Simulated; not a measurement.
# The cost of calculations on AsH3

AsH3 has 4 atoms, and is taken here with a charge of −1 and with spin multiplicity 4, which need not be its ground state. A run at the CCSDT(Q)/cc-pVDZ level (42 basis functions) finished in 35 s, on 1 thread of an Arm Neoverse V1. Every run below took under five minutes.

Neighbour distances: As–H 1.55 Å. Single points, run with an electronic-structure code. Hardware for each run: 1 thread of an Arm Neoverse V1.

| Method | Basis | Energy (hartree) | Correlation energy (hartree) | Wall time | Notes |
| --- | --- | --- | --- | --- | --- |
| BLYP | aug-cc-pVDZ (63 functions) | −2237.45257 | – | 18 s | unrestricted |
| PBE | aug-cc-pVDZ (63 functions) | −2237.07591 | – | 17 s | unrestricted |
| r²SCAN | aug-cc-pVDZ (63 functions) | −2237.40330 | – | 58 s | unrestricted; also forces |
| HF | aug-cc-pVDZ (63 functions) | −2235.67970 | – | 7.0 s | unrestricted |
| B3LYP | aug-cc-pVDZ (63 functions) | −2237.46031 | – | 26 s | unrestricted |
| r²SCAN0 | aug-cc-pVDZ (63 functions) | −2237.38876 | – | 47 s | unrestricted |
| ωB97M-V | aug-cc-pVDZ (63 functions) | −2237.25985 | – | 95 s | unrestricted; also forces |
| B2PLYP | aug-cc-pVDZ (63 functions) | −2236.97806 | – | 26 s | 14 frozen orbitals; unrestricted |
| MP2 | aug-cc-pVDZ (63 functions) | −2235.80537 | −0.13072 | 16 s | 14 frozen orbitals; restricted open-shell; also forces |
| RPA@PBE | aug-cc-pVDZ (63 functions) | −2235.93216 | −0.27722 | 22 s | 14 frozen orbitals; unrestricted |
| BCCD | def2-mTZVP (45 functions) | −2235.85641 | −0.21943 | 12 s | 9 frozen orbitals; unrestricted |
| CCSDT | 6-31G* (41 functions) | −2235.44284 | −0.11367 | 16 s | 14 frozen orbitals; unrestricted; also forces |
| CCSDT(Q) | cc-pVDZ (42 functions) | −2235.74942 | −0.14484 | 35 s | 14 frozen orbitals; unrestricted; no search from other starts; density fitting; also forces |

No ratio to PBE/aug-cc-pVDZ is drawn for the higher levels, because of different settings or searches for a lower state. The highest filled level lies above zero in at least one run, where the extra charge is then held only by the finite basis.

The CCSDT(Q)/cc-pVDZ run was launched with `dft run in.yaml --threads 1 --pin off --events-out ev --progress --plain --max-ram 2393MiB`.

Times are wall-clock times, each measured once on a shared host, where other jobs can slow it. The times of the program are those of a development build of December 2026. Unless noted, its times include a search for a lower state from other starts. The results hold for the settings shown, and need not be converged.
